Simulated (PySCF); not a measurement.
# The cost of calculations on C6H10

C6H10 (SMILES CCCC1=CC1) has 16 atoms, and is taken here as neutral and with spin multiplicity 1. An NMR calculation at the PBE0/pcSseg-1 level (152 basis functions) took 13 s in PySCF, on 1 thread of an Arm Neoverse V2.

Neighbour distances: C–C 1.30 to 1.53 Å, C–H 1.06 to 1.10 Å. NMR calculations, computed with PySCF 2.14.0 (with in-house routines). Settings: density fitting. Hardware for each run: 1 thread of an Arm Neoverse V2.

| Method | Basis | Mean C shielding (ppm) | Mean H shielding (ppm) | HOMO–LUMO gap (eV) | Wall time | Notes |
| --- | --- | --- | --- | --- | --- | --- |
| PBE | pcSseg-0 (74 functions) | 136.4 | 31.09 | 5.34 | 6.9 s |  |
| PBE0 | pcSseg-1 (152 functions) | 132.8 | 29.67 | 7.38 | 13 s | also field gradients |

No ratio is drawn from the two times, since the runs differ in settings.

Each time is the wall time of a single run on a shared host, where other jobs can slow it. Results belong to these settings; their convergence is not shown here.
